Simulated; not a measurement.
What PBE and HSE06 cost for Ti36CO72

The system is a supercell of composition Ti36CO72. A run at the HSE06 level (109 atoms, 1×1×1 k mesh) finished in 18 s, on one NVIDIA H100 GPU and 4 threads of an AMD EPYC 7R13 (Zen 3). Every run below took under a minute.

Cell: 109 atoms, edges of 11.396, 11.396 and 11.091 Å, angles of 110°, 110° and 90°, 11.56 Å³ per atom. Single points with forces, run with an electronic-structure code. Settings: no spin polarisation. Each one ran with one NVIDIA H100 GPU and 4 threads of an AMD EPYC 7R13 (Zen 3).

Method  Basis                         k mesh         Gap (eV)  Largest force (eV/Å)  Wall time
PBE     PAW (an earlier set), 420 eV  1×1×1 shifted  0.04      0.133                 2.2 s
r²SCAN  PAW (an earlier set), 500 eV  1×1×1          0.31      0.335                 2.5 s
HSE06   PAW (an earlier set), 420 eV  1×1×1          0.47      0.769                 18 s

No ratio to PBE is drawn for r²SCAN or HSE06, since the runs differ in settings. At one k point in this cell, the results of HSE06 may be off.

Times are wall-clock times, each measured once on a host shared with other jobs, which makes it rough. Other jobs may have used the GPU too. The times of the program are those of a development build of December 2026. Gaps lie between the cell's highest filled and lowest empty level on the k mesh. The results hold for the settings shown, and need not be converged.
